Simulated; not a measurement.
# Na8F8: results and run times by method

Na8F8 has 16 atoms, and is taken here with a charge of +1 and with spin multiplicity 2. A run at the PBE0-D4/def2-SVP level (232 basis functions) needed 32 s, on 4 threads of an Arm Neoverse V2, building on an earlier run. Every run below took under five minutes.

Neighbour distances: Na–Na 3.08 to 3.40 Å, Na–F 2.15 to 2.24 Å. Single points, run with an electronic-structure code. Settings: def2-SVP (232 functions); unrestricted; no search from other starts; started from an earlier run. Hardware for each run: 4 threads of an Arm Neoverse V2.

| Method | Energy (hartree) | Wall time |
| --- | --- | --- |
| PBE-D4 | −2094.97421 | 39 s |
| PBE0-D4 | −2095.05633 | 32 s |

No cost ratio is given, because of a start from an earlier run.

Neighbour distances at the start: Na–Na 2.96 to 3.16 Å, Na–F 2.12 to 2.27 Å. Geometry optimisation, computed with an electronic-structure code. Settings: def2-SVP (232 functions); unrestricted; no search from other starts. r²SCAN-D4 took 3.9 min on 4 threads of an Arm Neoverse V2. Result: energy −2096.11484 hartree.

The PBE0-D4 run was launched with `dft run in.yaml --threads 4 --pin off --events-out ev --progress --plain --max-ram 6963MiB`.

Times are wall-clock times, each measured once on a shared host, where other jobs can slow it. The program was a development build of December 2026, and later builds may differ in speed. The results hold for the settings shown, and need not be converged.
